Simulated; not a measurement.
# Timings for Na2Te: PBEsol and r²SCAN

The system is a crystal of composition Na2Te. A relaxation of cell and atoms at the r²SCAN+rVV10 level (3 atoms, 6×6×4 k mesh) finished in 2.6 min, on 2 threads of an Intel Xeon at 2.7 GHz.

Starting cell: 3 atoms, space group P-6m2, edges of 4.742, 4.742 and 8.522 Å, angles of 90°, 90° and 120°, 55.32 Å³ per atom. Relaxation of cell and atoms, computed with an electronic-structure code. Further output: fields on a grid. Settings: plane waves to 500 eV with PAW; a 6×6×4 k mesh; no spin polarisation. r²SCAN+rVV10 took 2.6 min on 2 threads of an Intel Xeon at 2.7 GHz. Result: relaxed volume 46.41 Å³/atom, gap 0.57 eV.

Starting cell: 3 atoms, space group P-6m2, edges of 2.823, 2.823 and 13.895 Å, angles of 90°, 90° and 120°, 31.97 Å³ per atom. Relaxation of cell and atoms, computed with an electronic-structure code. Further output: fields on a grid. Settings: plane waves to 420 eV with PAW; a 9×9×2 k mesh; no spin polarisation. PBEsol took 2.8 min on 2 threads of an Intel Xeon at 2.7 GHz. Result: relaxed volume 55.32 Å³/atom, gap 0.65 eV.

The r²SCAN+rVV10 run was launched with `dft run input.yaml --threads 2 --pin off --max-ram 2211MiB --backend cpu --events-out ev --progress --plain --runs-dir out`.

Times are wall-clock times, each measured once on a host shared with other jobs, which makes it rough. The program was a development build of December 2026, and later builds may differ in speed. Gaps are read on the k mesh, which can miss the band edges. The results hold for the settings shown, and need not be converged.
